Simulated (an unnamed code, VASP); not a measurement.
# The cost of calculations on Ga8Sb5P3

The system is a crystal of composition Ga8Sb5P3. A run at the HSE06 level (16 atoms, 2×2×2 k mesh) took 23 min in VASP, on one NVIDIA H100 GPU and 4 MPI ranks on an AMD EPYC 7R13 (Zen 3).

Cell: 16 atoms, space group R3m, edges of 8.300 Å, angles of 59.9°, 25.23 Å³ per atom. Single points with forces and stress, computed with VASP 6.6.1. Settings: no spin polarisation.
- PBEsol (plane waves to 500 eV with PAW (Ga_d, P, Sb); 4×4×4 mesh; also fields on a grid): 24 min with 1 MPI rank on a virtual AMD Turin; no gap, pressure 0.1 GPa, largest force 0.017 eV/Å
- r²SCAN (plane waves to 550 eV with PAW (Ga_d, P, Sb); 4×4×4 mesh): 33 min with 1 MPI rank on an AMD EPYC (Zen 5); no gap, pressure 0.7 GPa, largest force 0.055 eV/Å
- HSE06 (plane waves to 400 eV with PAW (Ga_d, P, Sb); 2×2×2 mesh; PRECFOCK = Fast): 23 min on one NVIDIA H100 GPU and 4 MPI ranks on an AMD EPYC 7R13 (Zen 3); gap 0.15 eV, pressure 0.5 GPa, largest force 0.175 eV/Å

No ratio to PBEsol is drawn for r²SCAN or HSE06, since the runs differ in hardware and settings. The times of r²SCAN and HSE06 include a first step with PBE, which took 9.2 min and 3.1 min. A busy host probably lengthened the run of PBEsol.

The cell is the same as above. Single points, computed with the unnamed code. Settings: no spin polarisation. Each one ran with 8 threads of an Intel Xeon Platinum 8488C (Sapphire Rapids).
- PBEsol (plane waves to 420 eV with PAW; 4×4×4 mesh; also analysis of states): no gap
- r²SCAN (plane waves to 500 eV with PAW; 4×4×4 mesh; also analysis of states): no gap
- HSE06 (plane waves to 420 eV with PAW; 3×3×3 mesh): gap 0.09 eV

No ratio to PBEsol is drawn for r²SCAN or HSE06, since the runs differ in settings.

Each step of the HSE06 (VASP) run was launched with `mpirun -np 4 vasp_std > vasp.out`.

Each time is the wall time of a single run on a host shared with other jobs, which makes it rough. Other jobs may have used the GPU too. The unnamed code was a development build of December 2026. Gaps are read on the k mesh, which can miss the band edges. The results hold for the settings shown, and need not be converged.
